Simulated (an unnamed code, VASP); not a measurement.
# PdS2: results and run times by method

The system is a crystal of composition PdS2. A relaxation of cell and atoms at the r²SCAN+rVV10 level (6 atoms, 8×8×8 k mesh) needed 2.4 min in the unnamed code, on 2 threads of an Arm Neoverse V1.

Starting cell: 6 atoms, space group I4_1/amd, edges of 6.858 Å, angles of 141°, 141° and 56.3°, 21.10 Å³ per atom. Relaxation of cell and atoms, computed with the unnamed code. Further output: fields on a grid. Settings: plane waves to 500 eV with PAW; an 8×8×8 k mesh; no spin polarisation. r²SCAN+rVV10 took 2.4 min on 2 threads of an Arm Neoverse V1. Result: relaxed volume 21.18 Å³/atom, no gap.

Another cell: 6 atoms, space group C2/c, edges of 5.641, 6.174 and 6.875 Å, angles of 135.6°, 134.5° and 49.6°, 19.03 Å³ per atom. Single point with forces and stress, computed with VASP 6.6.1. Settings: plane waves to 500 eV with PAW (Pd, S); a 6×6×6 k mesh; no spin polarisation; PBEsol. Result: no gap, pressure −0.1 GPa, largest force 0.083 eV/Å.

The r²SCAN+rVV10 run was launched with `dft run input.yaml --threads 2 --pin off --max-ram 2211MiB --backend cpu --events-out ev --progress --plain --runs-dir out`.

Each time is the wall time of a single run on a shared host, where other jobs can slow it. The times of the unnamed code are those of a development build of December 2026. Results belong to these settings; their convergence is not shown here.
